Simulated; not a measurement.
C3H3NaZn: results and run times by method

C3H3NaZn has 8 atoms, and is taken here as neutral and with spin multiplicity 1. A run at the r²SCAN-D4/def2-SVP level (103 basis functions) finished in 4.5 s, on 2 threads of an Intel Xeon at 2.5 GHz (Skylake/Cascade Lake).

Neighbour distances: Zn–C 2.22 Å, Na–C 2.32 to 2.46 Å, C–C 1.27 to 1.38 Å, C–H 1.08 to 1.09 Å. Single points, computed with an electronic-structure code. Hardware for each run: 2 threads of an Intel Xeon at 2.5 GHz (Skylake/Cascade Lake).

Method     Basis                     Energy (hartree)  HOMO–LUMO gap (eV)  Wall time  Notes
r²SCAN-D4  def2-SVP (103 functions)  −2057.19786       2.25                4.5 s      no search from other starts
HF         STO-3G (45 functions)     −2030.85547       –                   6.3 s

No ratio is drawn from the two times, since the runs differ in settings.

The r²SCAN-D4/def2-SVP run was launched with:
    dft run input.yaml --threads 2 --pin off --max-ram 4350MiB --events-out events.jsonl --progress --plain --runs-dir runs

Times are wall-clock times, each measured once on a shared host, where other jobs can slow it. The program was a development build of December 2026, and later builds may differ in speed. Unless noted, its times include a search for a lower state from other starts. Results belong to these settings; their convergence is not shown here.
